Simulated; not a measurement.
How long does full CI take for LiGe?

LiGe has 2 atoms, and is taken here as neutral and with spin multiplicity 2. A run at the full CI/aug-cc-pVDZ level (59 basis functions) needed 2.2 min, on 1 thread of an Arm Neoverse V2. Every run below took under five minutes.

Neighbour distances: Li–Ge 2.50 Å. The geometry need not be a minimum. Single points, run with an electronic-structure code.

Method          Basis                       Energy (hartree)  Correlation energy (hartree)  Dipole (D)  Wall time  Hardware                   Notes
PBE             aug-cc-pVDZ (59 functions)  −2084.08680       –                             –           18 s       1 thread, Arm Neoverse V2  unrestricted
revPBE          aug-cc-pVDZ (59 functions)  −2084.26810       –                             –           17 s       1 thread, Arm Neoverse V2  unrestricted
r²SCAN          aug-cc-pVDZ (59 functions)  −2084.41126       –                             5.84        45 s       1 thread, Arm Neoverse V2  unrestricted; also forces
HF              aug-cc-pVDZ (59 functions)  −2082.75185       –                             –           4.4 s      1 thread, Arm Neoverse V2  unrestricted
B3LYP           aug-cc-pVDZ (59 functions)  −2084.48065       –                             –           21 s       1 thread, Arm Neoverse V2  unrestricted
CAM-B3LYP       aug-cc-pVDZ (59 functions)  −2084.53167       –                             –           12 s       1 thread, Arm Neoverse V2  unrestricted
r²SCANh         aug-cc-pVDZ (59 functions)  −2084.40455       –                             –           46 s       1 thread, Arm Neoverse V2  unrestricted
B2PLYP          aug-cc-pVDZ (59 functions)  −2083.99389       –                             –           16 s       1 thread, Arm Neoverse V2  15 frozen orbitals; unrestricted
RPA@PBE         aug-cc-pVDZ (59 functions)  −2082.86700       −0.13420                      –           25 s       1 thread, Arm Neoverse V2  15 frozen orbitals; unrestricted
SC-NEVPT2(3,3)  aug-cc-pVDZ (59 functions)  −2082.79872       –                             –           14 s       1 thread, Arm Neoverse V2  frozen core; restricted open-shell
CCSD(T)         aug-cc-pVDZ (59 functions)  −2082.82081       −0.09060                      –           16 s       1 thread, Arm Neoverse V2  15 frozen orbitals; restricted open-shell; also forces
CCSD(T)         def2-QZVPP (124 functions)  −2082.91006       −0.10879                      –           97 s       1 thread, Arm Neoverse V1  15 frozen orbitals; restricted open-shell
CCSDT(Q)        aug-cc-pVDZ (59 functions)  −2082.82209       −0.09187                      –           32 s       1 thread, Arm Neoverse V2  15 frozen orbitals; restricted open-shell
full CI         aug-cc-pVDZ (59 functions)  −2082.82214       –                             –           2.2 min    1 thread, Arm Neoverse V2  15 frozen orbitals; restricted open-shell

No ratio to PBE/aug-cc-pVDZ is drawn for the higher levels, because of different hardware or settings or searches for a lower state. ⟨S²⟩ of the unrestricted determinant reaches 1.68, against 0.75 for a pure spin state. CCSDT(Q)/aug-cc-pVDZ lies 1.28 millihartree below CCSD(T)/aug-cc-pVDZ.

Another geometry was used too. No bond of normal length joins Ge and Li, which come within 3.43 Å. The geometry need not be a minimum. Single points, computed with an electronic-structure code. Each run used 1 thread of an Arm Neoverse V2.

Method  Basis                       Energy (hartree)  Correlation energy (hartree)  Wall time  Notes
PBE     aug-cc-pVDZ (59 functions)  −2084.06727       –                             19 s       unrestricted
MP2     6-31G (38 functions)        −2082.44303       −0.03518                      2.1 s      15 frozen orbitals; restricted open-shell

No ratio is drawn from the two times, since the runs differ in settings. ⟨S²⟩ of the unrestricted determinant reaches 1.36, against 0.75 for a pure spin state.

The full CI/aug-cc-pVDZ run was launched with:
    dft run in.yaml --threads 1 --pin off --events-out ev --progress --plain --max-ram 2393MiB

Times are wall-clock times, each measured once on a host shared with other jobs, which makes it rough. The times of the program are those of a development build of December 2026. Unless noted, its times include a search for a lower state from other starts. The results hold for the settings shown, and need not be converged.
